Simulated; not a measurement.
The cost of calculations on ErCuSi

The system is a crystal of composition ErCuSi. A run at the r²SCAN level (6 atoms, 7×7×4 k mesh) finished in 17 min, on 1 thread of an Arm Neoverse V1, building on an earlier run.

Cell: 6 atoms, space group P6_3/mmc, edges of 4.156, 4.156 and 7.347 Å, angles of 90°, 90° and 120°, 18.32 Å³ per atom. Single point with forces, stress, bands on a path, DOS, Bader charges, populations and fields on a grid, computed with an electronic-structure code. Settings: plane waves to 420 eV with PAW; a 7×7×3 k mesh; spin-polarised; started from an earlier run. PBE took 3.8 min on 1 thread of an Arm Neoverse V1. Result: no gap, pressure 1.3 GPa, net moment 5.41 μB.

Another cell: 6 atoms, space group P6_3/mmc, edges of 4.109, 4.109 and 7.263 Å, angles of 90°, 90° and 120°, 17.70 Å³ per atom. Single point with forces, stress, DOS, Bader charges, populations and fields on a grid, computed with an electronic-structure code. Settings: plane waves to 500 eV with PAW; a 7×7×4 k mesh; spin-polarised; started from an earlier run. r²SCAN took 17 min on 1 thread of an Arm Neoverse V1. Result: no gap, pressure 1.5 GPa.

The r²SCAN run was launched with:
    dft run input.yaml --threads 1 --pin off --max-ram 2560MiB --backend cpu --events-out ev --progress --plain --runs-dir out

Each time is the wall time of a single run on a shared host, where other jobs can slow it. The times of the program are those of a development build of December 2026. Some runs may not have reached the lowest state. Results belong to these settings; their convergence is not shown here.
